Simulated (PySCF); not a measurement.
# SiNH2BrClF at 6 levels of theory: results, times and hardware

SiNH2BrClF (SMILES N[Si](F)(Cl)Br) has 7 atoms, and is taken here as neutral and with spin multiplicity 1. A run at the MP2/def2-TZVP level (196 basis functions) needed 5.6 min in PySCF, on 1 thread of an Intel Xeon at 2.7 GHz.

Neighbour distances include: Si–Br 2.19 Å, Si–Cl 2.03 Å, Si–F 1.59 Å, Si–N 1.68 Å. Single points, computed with PySCF 2.14.0.
- r²SCAN (def2-SVP, 106 functions): 1.9 min on 1 thread of an Arm Neoverse V1; energy −3479.04475 hartree, HOMO–LUMO gap 7.13 eV, dipole 2.80 D
- HF (def2-SVP, 106 functions; also forces): 13 s on 1 thread of an Intel Xeon at 2.7 GHz; energy −3475.43046 hartree, HOMO–LUMO gap 15.95 eV, dipole 2.89 D
- B3LYP (6-31G*, 107 functions; Cartesian functions; also forces): 56 s on 1 thread of an Intel Xeon at 2.7 GHz; energy −3479.55951 hartree, HOMO–LUMO gap 8.04 eV, dipole 2.93 D
- PBE0 (def2-SVP, 106 functions; also forces): 41 s on 1 thread of an Intel Xeon at 2.7 GHz; energy −3478.44854 hartree, HOMO–LUMO gap 8.89 eV, dipole 2.78 D
- B2PLYP (cc-pVDZ, 101 functions; 21 frozen orbitals): 29 s on 1 thread of an Intel Xeon at 2.7 GHz; energy −3478.98663 hartree
- MP2 (def2-TZVP, 196 functions; 21 frozen orbitals; also forces): 5.6 min on 1 thread of an Intel Xeon at 2.7 GHz; energy −3477.24152 hartree, correlation energy −1.02560 hartree

With matching settings and hardware, PBE0/def2-SVP took about 3.2 times as long as HF/def2-SVP. No ratio to HF/def2-SVP is drawn for B3LYP/6-31G*, B2PLYP/cc-pVDZ or MP2/def2-TZVP, since the runs differ in settings.

The MP2/def2-TZVP run was launched with `OMP_NUM_THREADS=1 python run.py`.

Each time is the wall time of a single run on a shared host, where other jobs can slow it. Results belong to these settings; their convergence is not shown here.
